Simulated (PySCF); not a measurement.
The cost of calculations on C6H8GeSe

C6H8GeSe (SMILES [GeH3][c]1ccc([SeH])cc1) has 16 atoms, and is taken here as neutral and with spin multiplicity 1. A run at the B3LYP/def2-SVP level (188 basis functions) needed 49 s in PySCF, on 1 thread of an Intel Xeon at 2.5 GHz. Every run below took under five minutes.

Neighbour distances include: C–Se 1.92 Å, Ge–C 1.95 Å, C–C 1.38 to 1.39 Å, Se–H 1.45 Å. NMR calculation, computed with PySCF 2.14.0 (with in-house routines). Settings: pcSseg-1 (224 functions); density fitting; continuum solvent, dichloromethane. mPW1PW91 took 3.0 min on 1 thread of an Intel Xeon at 2.5 GHz. Result: mean C shielding 47.5 ppm, mean H shielding 25.83 ppm, HOMO–LUMO gap 5.75 eV.

A busy host probably lengthened the run of mPW1PW91.

The geometry is the same as above. Single point, run with PySCF 2.14.0 (with in-house routines). Settings: def2-SVP (188 functions); density fitting; continuum solvent, dichloromethane. B3LYP took 49 s on 1 thread of an Intel Xeon at 2.5 GHz. Result: energy −4711.35287 hartree, HOMO–LUMO gap 5.39 eV, dipole 0.86 D.

Each time is the wall time of a single run on a shared host, where other jobs can slow it. The results hold for the settings shown, and need not be converged.
